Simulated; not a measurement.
# AlH3SCl2 at 2 levels of theory: results, times and hardware

AlH3SCl2 has 7 atoms, and is taken here as neutral and with spin multiplicity 1. A geometry optimisation at the BHLYP-D4/6-31G* level (82 basis functions) needed 29 s, on 2 threads of an Arm Neoverse V2. Every run below took under a minute.

Neighbour distances at the start include: Al–Cl 2.09 Å, Al–S 2.24 Å, Cl–H 1.33 Å, S–H 1.34 Å. No bond of normal length joins AlH2SCl and HCl, which come within 2.60 Å. Geometry optimisation, computed with an electronic-structure code. Settings: 6-31G* (82 functions). BHLYP-D4 took 29 s on 2 threads of an Arm Neoverse V2. Result: energy −1562.87483 hartree, dipole 3.31 D.

Neighbour distances at the start include: Al–Cl 2.09 Å, Al–S 2.24 Å, Cl–H 1.34 Å, S–H 1.35 Å. No bond of normal length joins AlH2SCl and HCl, which come within 2.60 Å. Geometry optimisation, run with an electronic-structure code. Settings: 6-31G* (82 functions). r²SCAN-D4 took 52 s on 2 threads of an Arm Neoverse V2. Result: energy −1562.75317 hartree, dipole 3.32 D.

The BHLYP-D4 run was launched with `dft run input.yaml --threads 2 --pin off --max-ram 3072MiB --backend cpu --events-out ev --progress --plain --runs-dir out`.

Each time is the wall time of a single run on a shared host, where other jobs can slow it. The times of the program are those of a development build of December 2026. Unless noted, its times include a search for a lower state from other starts. The results hold for the settings shown, and need not be converged.
